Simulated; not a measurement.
# The cost of calculations on C19H14N2Se4

C19H14N2Se4 has 39 atoms, and is taken here with a charge of +1 and with spin multiplicity 2. A run at the PBE0-D4/def2-TZVP level (927 basis functions) finished in 15 s, on one NVIDIA H100 GPU and 2 threads of an AMD EPYC 7R13 (Zen 3). Every run below took under a minute.

Neighbour distances: C–Se 1.88 to 1.90 Å, C–N 1.17 to 1.45 Å, C–C 1.39 to 1.43 Å, C–H 1.09 to 1.11 Å. Single points, computed with an electronic-structure code. Settings: def2-TZVP (927 functions); unrestricted; no search from other starts; density fitting. Each run used one NVIDIA H100 GPU and 2 threads of an AMD EPYC 7R13 (Zen 3).

| Method | Energy (hartree) | Wall time | Notes |
| --- | --- | --- | --- |
| PBE-D4 | −10445.78226 | 10 s | started from an earlier run |
| PBE0-D4 | −10446.10884 | 15 s |  |

No ratio is drawn from the two times, since the runs differ in settings.

The PBE0-D4 run was launched with `dft run in.yaml --threads 2 --pin off --events-out ev --progress --plain --max-ram 32768MiB --backend cuda --devices 0, --max-vram 18GiB`.

Times are wall-clock times, each measured once on a shared host, where other jobs can slow it. Other jobs may have used the GPU too. The program was a development build of December 2026, and later builds may differ in speed. Results belong to these settings; their convergence is not shown here.
